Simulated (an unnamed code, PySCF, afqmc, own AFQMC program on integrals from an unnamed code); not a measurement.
Timings for CH4: PBE, CCSDTQ and more

CH4 has 5 atoms, and is taken here as neutral and with spin multiplicity 1. A run at the CCSDTQ/cc-pVTZ level (86 basis functions) took 32 s in the unnamed code, on one NVIDIA H100 GPU and 5 threads of an AMD EPYC 7R13 (Zen 3).

Neighbour distances: C–H 1.09 Å. Single points, run with the unnamed code.

Method    Basis                    Energy (hartree)  Correlation energy (hartree)  HOMO–LUMO gap (eV)  Wall time  Hardware                                            Notes
PBE       cc-pVQZ (175 functions)  −40.46665         –                             9.88                1.1 s      1 × NVIDIA H100 + 5 threads, AMD EPYC 7R13 (Zen 3)
r²SCAN    cc-pVQZ (175 functions)  −40.50303         –                             –                   1.1 s      1 × NVIDIA H100 + 5 threads, AMD EPYC 7R13 (Zen 3)
HF        cc-pVQZ (175 functions)  −40.21613         –                             –                   0.73 s     1 thread, AMD EPYC 7R13 (Zen 3)                     unrestricted
B3LYP     cc-pVQZ (175 functions)  −40.54149         –                             –                   1.1 s      1 × NVIDIA H100 + 5 threads, AMD EPYC 7R13 (Zen 3)
HSE06     cc-pVQZ (175 functions)  −40.47440         –                             –                   1.2 s      1 × NVIDIA H100 + 5 threads, AMD EPYC 7R13 (Zen 3)
PBE0      cc-pVQZ (175 functions)  −40.47749         –                             12.11               1.1 s      1 × NVIDIA H100 + 5 threads, AMD EPYC 7R13 (Zen 3)
B2PLYP    cc-pVQZ (175 functions)  −40.49282         –                             –                   1.4 s      1 × NVIDIA H100 + 5 threads, AMD EPYC 7R13 (Zen 3)  1 frozen orbital
RPA@PBE   cc-pVQZ (175 functions)  −40.58852         −0.38151                      –                   1.5 s      1 × NVIDIA H100 + 5 threads, AMD EPYC 7R13 (Zen 3)  1 frozen orbital
CCSD(T)   cc-pVQZ (175 functions)  −40.45088         −0.23475                      –                   1.4 s      1 × NVIDIA H100 + 5 threads, AMD EPYC 7R13 (Zen 3)  1 frozen orbital
BCCD(T)   cc-pVQZ (175 functions)  −40.45092         −0.23480                      –                   1.7 s      1 × NVIDIA H100 + 5 threads, AMD EPYC 7R13 (Zen 3)  1 frozen orbital
CCSDT(Q)  cc-pVQZ (175 functions)  −40.45140         −0.23527                      –                   8.0 s      1 × NVIDIA H100 + 5 threads, AMD EPYC 7R13 (Zen 3)  1 frozen orbital
CCSDTQ    cc-pVTZ (86 functions)   −40.43865         −0.22533                      –                   32 s       1 × NVIDIA H100 + 5 threads, AMD EPYC 7R13 (Zen 3)  1 frozen orbital
full CI   cc-pVDZ (34 functions)   −40.38767         –                             –                   12 s       1 × NVIDIA H100 + 5 threads, AMD EPYC 7R13 (Zen 3)  1 frozen orbital

No ratio to PBE/cc-pVQZ is drawn for the higher levels, because of different settings or a GPU on a shared host. CCSDT(Q)/cc-pVQZ lies 0.52 millihartree below CCSD(T)/cc-pVQZ.

Neighbour distances at the start: C–H 1.09 Å. Geometry optimisations, computed with the unnamed code.

Method     Basis                      Energy (hartree)  Correlation energy (hartree)  Wall time  Hardware                     Notes
PBE-D4     def2-TZVPP (87 functions)  −40.46526         –                             9.2 s      2 threads, AMD EPYC (Zen 3)
r²SCAN-D4  def2-TZVPP (87 functions)  −40.50108         –                             8.8 s      2 threads, AMD EPYC (Zen 3)
B3LYP-D4   def2-TZVPP (87 functions)  −40.54051         –                             6.4 s      2 threads, AMD EPYC (Zen 3)
B2PLYP     def2-TZVPP (87 functions)  −40.48718         –                             14 s       2 threads, AMD EPYC (Zen 3)  1 frozen orbital
MP2        def2-TZVPP (87 functions)  −40.41211         −0.19765                      3.2 s      1 thread, Arm Neoverse V1    1 frozen orbital
CCSD(T)    cc-pwCVTZ                  −40.48873         −0.27504                      20 s       2 threads, Arm Neoverse V2   no frozen orbitals

No ratio to PBE-D4/def2-TZVPP is drawn for the higher levels, because of different hardware or settings or possibly different numbers of steps.

Another geometry was used too. Neighbour distances: C–H 1.10 Å. Single point, computed with PySCF 2.14.0. Settings: cc-pVDZ-F12 (66 functions); density fitting. G₀W₀@TPSS result: HOMO–LUMO gap 15.46 eV.

The GW gap is that between quasiparticle levels.

Neighbour distances: C–H 1.09 Å. The geometry need not be a minimum. Single points, run with afqmc (an in-house AFQMC program). Settings: 6-31G (17 functions); 8 correlated electrons; integrals made beforehand.

Method    Energy (hartree)  Hardware                                            Notes
AFQMC/HF  −40.30081         1 thread, Arm Neoverse V2                           phaseless, with the HF trial state; statistical error 0.98 millihartree
AFQMC/HF  −40.30063         1 × NVIDIA H100 + 2 threads, AMD EPYC 7R13 (Zen 3)  phaseless, with the HF trial state; statistical error 0.60 millihartree

The CCSDTQ/cc-pVTZ run was launched with:
    dft run in.yaml --threads 5 --pin off --events-out ev --progress --plain --max-ram 125184MiB --backend cuda --devices 0, --max-vram 75GiB

Each time is the wall time of a single run on a host shared with other jobs, which makes it rough. Other jobs may have used the GPU too. The times of the unnamed code are those of a development build of December 2026. Unless noted, its times include a search for a lower state from other starts. The results hold for the settings shown, and need not be converged.
